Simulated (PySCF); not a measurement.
# How long does CCSD(T) take for SiBr3?

SiBr3 has 4 atoms, and is taken here with a charge of +1 and with spin multiplicity 1. A run at the CCSD(T)/def2-TZVPP level (186 basis functions) needed 2.8 min in PySCF, on 2 threads of an AMD EPYC 7R43 (Zen 3). Every run below took under five minutes.

Neighbour distances: Si–Br 2.11 Å. Single points, computed with PySCF 2.14.0. Settings: def2-TZVPP (186 functions); density fitting. Each run used 2 threads of an AMD EPYC 7R43 (Zen 3).

| Method | Energy (hartree) | Correlation energy (hartree) | HOMO–LUMO gap (eV) | Wall time | Notes |
| --- | --- | --- | --- | --- | --- |
| PBE-D4 | −8010.49999 | – | 3.95 | 29 s |  |
| SVWN5 | −8000.02571 | – | 3.88 | 15 s |  |
| r²SCAN-D4 | −8011.72731 | – | 4.41 | 34 s |  |
| B3LYP-D4 | −8011.90028 | – | 5.54 | 15 s |  |
| PBE0-D4 | −8010.78764 | – | 5.96 | 28 s |  |
| ωB97M-V | −8011.34974 | – | 10.08 | 71 s |  |
| PBE-QIDH | −8009.64359 | – | – | 36 s | 47 frozen orbitals |
| MP2 | −8006.60522 | −0.57127 | – | 8.1 s | 47 frozen orbitals |
| CCSD(T) | −8006.67502 | −0.64107 | – | 2.8 min | 47 frozen orbitals |

On like hardware and at like settings, ωB97M-V took about 2.5 times as long as PBE-D4, PBE-QIDH about 1.3 times and MP2 about 0.28 times. A ratio under one can come from fewer iterations or a quieter host. No ratio to PBE-D4 is drawn for CCSD(T), because of possibly different loads on the hosts. MP2 gives 89 % of the correlation energy of CCSD(T).

The CCSD(T) run was launched with `python input.py`.

Times are wall-clock times, each measured once on a host shared with other jobs, which makes it rough. Results belong to these settings; their convergence is not shown here.
